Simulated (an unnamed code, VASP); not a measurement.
How long does r²SCAN take for BeLu2Te4?

The system is a crystal of composition BeLu2Te4. A relaxation of cell and atoms at the r²SCAN+rVV10 level (7 atoms, 4×4×6 k mesh) took 2.9 h in VASP, with 1 MPI rank on an AMD EPYC (Zen 5).

Starting cell: 7 atoms, space group P4/mmm, edges of 7.141, 7.141 and 3.801 Å, angles of 90°, 27.69 Å³ per atom. Relaxation of cell and atoms, computed with VASP 6.6.1. Settings: plane waves to 660 eV with PAW (Be, Lu, Te); a 4×4×6 k mesh; no spin polarisation. r²SCAN+rVV10 took 2.9 h with 1 MPI rank on an AMD EPYC (Zen 5). Result: relaxed volume 28.69 Å³/atom, no gap.

The time of r²SCAN+rVV10 includes a first relaxation with PBE, which took 35 min.

Starting cell: 7 atoms, space group P4/mmm, edges of 7.048, 7.048 and 4.091 Å, angles of 90°, 29.03 Å³ per atom. Relaxation of cell and atoms, computed with the unnamed code. Settings: plane waves to 420 eV with PAW; a 4×4×6 k mesh; no spin polarisation; PBEsol. Result: relaxed volume 27.69 Å³/atom, no gap.

Each step of the r²SCAN+rVV10 run was launched with:
    mpirun -np 1 vasp_std > vasp.out

Times are wall-clock times, each measured once on a host shared with other jobs, which makes it rough. Results belong to these settings; their convergence is not shown here.
